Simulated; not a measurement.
# The cost of calculations on CHBN

CHBN has 4 atoms, and is taken here as neutral and with spin multiplicity 4, which need not be its ground state. A run at the CCSD(T)/def2-QZVPP level (201 basis functions) took 24 s, on 4 threads of an Arm Neoverse V2.

Neighbour distances: C–N 1.17 Å, B–C 1.44 Å, B–H 1.17 Å. Single points, run with an electronic-structure code.

| Method | Basis | Energy (hartree) | Correlation energy (hartree) | Wall time | Hardware | Notes |
| --- | --- | --- | --- | --- | --- | --- |
| PBE | cc-pVDZ (47 functions) | −117.89223 | – | 4.2 s | 1 thread, Arm Neoverse V2 | unrestricted |
| r²SCAN | cc-pVDZ (47 functions) | −117.98663 | – | 7.0 s | 1 thread, Arm Neoverse V2 | unrestricted |
| HF | cc-pVDZ (47 functions) | −117.38823 | – | 0.63 s | 1 thread, Arm Neoverse V2 | unrestricted |
| B3LYP | cc-pVDZ (47 functions) | −118.05282 | – | 1.3 s | 1 thread, Arm Neoverse V2 | unrestricted |
| PBE0 | cc-pVDZ (47 functions) | −117.90472 | – | 1.5 s | 1 thread, Arm Neoverse V2 | unrestricted |
| ωB97M-V | cc-pVDZ (47 functions) | −118.00172 | – | 5.5 s | 1 thread, Arm Neoverse V2 | unrestricted |
| B2PLYP | cc-pVDZ (47 functions) | −117.92124 | – | 1.7 s | 1 thread, Arm Neoverse V2 | 3 frozen orbitals; unrestricted |
| MP2 | cc-pVDZ (47 functions) | −117.66179 | −0.28887 | 1.2 s | 1 thread, Arm Neoverse V2 | 3 frozen orbitals; restricted open-shell |
| RPA@PBE | cc-pVDZ (47 functions) | −117.85898 | −0.49427 | 6.5 s | 1 thread, Arm Neoverse V2 | 3 frozen orbitals; unrestricted |
| CCSD(T) | cc-pVDZ (47 functions) | −117.70555 | −0.31732 | 4.0 s | 1 thread, Arm Neoverse V2 | 3 frozen orbitals; unrestricted |
| CCSD(T) | def2-TZVPP (107 functions) | −117.81419 | −0.39001 | 8.0 s | 1 × NVIDIA H100 + 2 threads, AMD EPYC 7R13 (Zen 3) | 3 frozen orbitals; unrestricted |
| CCSD(T) | def2-QZVPP (201 functions) | −117.84244 | −0.41327 | 24 s | 4 threads, Arm Neoverse V2 | 3 frozen orbitals; unrestricted |
| CCSDT(Q) | cc-pVDZ (47 functions) | −117.70806 | −0.31984 | 49 s | 1 thread, Arm Neoverse V2 | 3 frozen orbitals; unrestricted |

No ratio to PBE/cc-pVDZ is drawn for the higher levels, because of different hardware or settings or searches for a lower state. CCSDT(Q)/cc-pVDZ lies 2.51 millihartree below CCSD(T)/cc-pVDZ.

The CCSD(T)/def2-QZVPP run was launched with `dft run in.yaml --threads 4 --pin off --events-out ev --progress --plain --max-ram 9574MiB`.

Times are wall-clock times, each measured once on a host shared with other jobs, which makes it rough. Other jobs may have used the GPU too. The program was a development build of December 2026, and later builds may differ in speed. Unless noted, its times include a search for a lower state from other starts. The results hold for the settings shown, and need not be converged.
